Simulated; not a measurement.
# How long does r²SCAN take for Ra2PCl?

The system is a crystal of composition Ra2PCl. A run at the r²SCAN level (4 atoms, 6×6×6 k mesh) finished in 23 s, on 2 threads of an Arm Neoverse V2.

Cell: 4 atoms, space group R-3m, edges of 8.391 Å, angles of 33.2°, 39.47 Å³ per atom. Single points with forces, stress and populations, computed with an electronic-structure code. Settings: plane waves to 600 eV with PAW; a 6×6×6 k mesh; no spin polarisation. Hardware for each run: 2 threads of an Arm Neoverse V2.
- LDA: 11 s; gap 1.05 eV, pressure −2.4 GPa, largest force 0.008 eV/Å
- PBEsol: 11 s; gap 1.21 eV, pressure −1.4 GPa, largest force 0.019 eV/Å
- r²SCAN (also fields on a grid): 23 s; gap 1.57 eV, pressure −0.1 GPa, largest force 0.082 eV/Å

No ratio to LDA is drawn for r²SCAN, since the runs differ in settings. The gap is 0.52 eV wider with r²SCAN than with LDA.

The r²SCAN run was launched with `dft run input.yaml --threads 2 --pin off --max-ram 3072MiB --backend cpu --events-out ev --progress --plain --runs-dir out`.

Times are wall-clock times, each measured once on a shared host, where other jobs can slow it. The times of the program are those of a development build of December 2026. Gaps are read on the k mesh, which can miss the band edges. Results belong to these settings; their convergence is not shown here.
